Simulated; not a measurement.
# Timings for MgSi2H6: PBE, CCSD(T) and more

MgSi2H6 has 9 atoms, and is taken here as neutral and with spin multiplicity 1. A run at the CCSD(T)/def2-TZVPP level (200 basis functions) needed 72 s, on 2 threads of an Arm Neoverse V2. Every run below took under five minutes.

Neighbour distances: Mg–Si 2.52 Å, Si–H 1.48 to 1.55 Å. No bond of normal length joins MgSiH2 and SiH4, which come within 3.30 Å. Single points, run with an electronic-structure code. Settings: def2-TZVPP (200 functions). Each run used 2 threads of an Arm Neoverse V2.

| Method | Energy (hartree) | Correlation energy (hartree) | HOMO–LUMO gap (eV) | Wall time | Notes |
| --- | --- | --- | --- | --- | --- |
| PBE-D4 | −782.17520 | – | – | 1.9 s |  |
| r²SCAN-D4 | −782.51244 | – | – | 4.7 s |  |
| B3LYP-D4 | −782.68970 | – | – | 2.8 s |  |
| PBE0-D4 | −782.24924 | – | 3.40 | 2.8 s |  |
| ωB97M-V | −782.52344 | – | – | 11 s |  |
| CCSD(T) | −781.44049 | −0.55089 | – | 72 s | 11 frozen orbitals |

On like hardware and at like settings, r²SCAN-D4 took about 2.5 times as long as PBE-D4, ωB97M-V about 5.7 times and CCSD(T) about 39 times.

The CCSD(T) run was launched with `dft run in.yaml --threads 2 --pin off --events-out ev --progress --plain --max-ram 4352MiB`.

Each time is the wall time of a single run on a shared host, where other jobs can slow it. The times of the program are those of a development build of December 2026. Unless noted, its times include a search for a lower state from other starts. Results belong to these settings; their convergence is not shown here.
